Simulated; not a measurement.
# CH6AlFSi: results and run times by method

CH6AlFSi (SMILES [CH3][AlH-]([F])[SiH2+]) has 10 atoms, and is taken here as neutral and with spin multiplicity 1. A run at the r²SCAN-D4/def2-SVP level (94 basis functions) finished in 2.1 s, on 2 threads of an Arm Neoverse V1.

Neighbour distances include: Al–Si 2.50 Å, Al–F 1.66 Å, Al–C 2.01 Å, Si–H 1.48 to 1.49 Å. Single points, computed with an electronic-structure code. Each one ran with 2 threads of an Arm Neoverse V1.
- r²SCAN-D4 (def2-SVP, 94 functions; no search from other starts): 2.1 s; energy −673.07792 hartree
- HF (STO-3G, 34 functions): 0.14 s; energy −663.52787 hartree

No cost ratio is given, since the runs differ in settings.

The r²SCAN-D4/def2-SVP run was launched with `dft run input.yaml --threads 2 --pin off --max-ram 4350MiB --events-out events.jsonl --progress --plain --runs-dir runs`.

Each time is the wall time of a single run on a shared host, where other jobs can slow it. The program was a development build of December 2026, and later builds may differ in speed. Unless noted, its times include a search for a lower state from other starts. The results hold for the settings shown, and need not be converged.
